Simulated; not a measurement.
# C2H7BO2 at 8 levels of theory: results, times and hardware

C2H7BO2 (SMILES OBCCO) has 12 atoms, and is taken here as neutral and with spin multiplicity 1. A run at the CCSD(T)/def2-TZVPP level (253 basis functions) took 2.4 min, on 4 threads of an Arm Neoverse V1. Every run below took under five minutes.

Neighbour distances include: C–O 1.41 Å, B–O 1.35 Å, C–C 1.52 Å, B–C 1.56 Å. Single points, computed with an electronic-structure code. Each run used 4 threads of an Arm Neoverse V1.

| Method | Basis | Energy (hartree) | Correlation energy (hartree) | HOMO–LUMO gap (eV) | Dipole (D) | Wall time | Notes |
| --- | --- | --- | --- | --- | --- | --- | --- |
| PBE-D4 | def2-TZVPP (253 functions) | −255.56181 | – | 4.93 | 2.15 | 2.2 s | also forces |
| r²SCAN-D4 | def2-TZVPP (253 functions) | −255.73014 | – | 5.67 | 2.17 | 4.1 s | also forces |
| B3LYP-D4 | def2-TZVPP (253 functions) | −255.89489 | – | 7.10 | 2.21 | 3.7 s | also forces |
| PBE0-D4 | def2-TZVPP (253 functions) | −255.58213 | – | 7.61 | – | 2.3 s |  |
| ωB97X-V | def2-TZVPP (253 functions) | −255.79281 | – | 12.28 | – | 6.5 s |  |
| B2PLYP | def2-TZVPP (253 functions) | −255.67285 | – | – | – | 4.4 s | 5 frozen orbitals |
| MP2 | def2-QZVPP (495 functions) | −255.38190 | −0.99609 | – | – | 21 s | 5 frozen orbitals |
| CCSD(T) | def2-TZVPP (253 functions) | −255.37309 | −0.99957 | – | – | 2.4 min | 5 frozen orbitals |

On like hardware and at like settings, r²SCAN-D4/def2-TZVPP took about 1.8 times as long as PBE-D4/def2-TZVPP, and B3LYP-D4/def2-TZVPP about 1.7 times. No ratio to PBE-D4/def2-TZVPP is drawn for the other higher levels, since the runs differ in settings.

The CCSD(T)/def2-TZVPP run was launched with `dft run in.yaml --threads 4 --pin off --events-out ev --progress --plain --max-ram 10444MiB`.

Each time is the wall time of a single run on a shared host, where other jobs can slow it. The times of the program are those of a development build of December 2026. Unless noted, its times include a search for a lower state from other starts. The results hold for the settings shown, and need not be converged.
